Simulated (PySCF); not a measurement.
# The cost of calculations on C2H11GeNOSi2

C2H11GeNOSi2 (SMILES [GeH3][O]C1C[SiH2]N[SiH2]1) has 18 atoms, and is taken here as neutral and with spin multiplicity 1. An NMR calculation at the PBE0/pcSseg-1 level (212 basis functions) finished in 35 s in PySCF, on 1 thread of an Arm Neoverse V1.

Neighbour distances include: Ge–O 1.79 Å, Si–N 1.74 to 1.75 Å, Si–C 1.89 to 1.91 Å, C–O 1.41 Å. NMR calculations, run with PySCF 2.14.0 (with in-house routines). Settings: pcSseg-1 (212 functions); density fitting. Each run used 1 thread of an Arm Neoverse V1.

| Method | Mean C shielding (ppm) | Mean H shielding (ppm) | HOMO–LUMO gap (eV) | Wall time | Notes |
| --- | --- | --- | --- | --- | --- |
| CAM-B3LYP | 138.7 | 27.72 | 9.87 | 50 s |  |
| PBE0 | 140.8 | 27.48 | 7.48 | 35 s | continuum solvent, methanol |

No ratio is drawn from the two times, since the runs differ in settings.

Each time is the wall time of a single run on a shared host, where other jobs can slow it. Results belong to these settings; their convergence is not shown here.
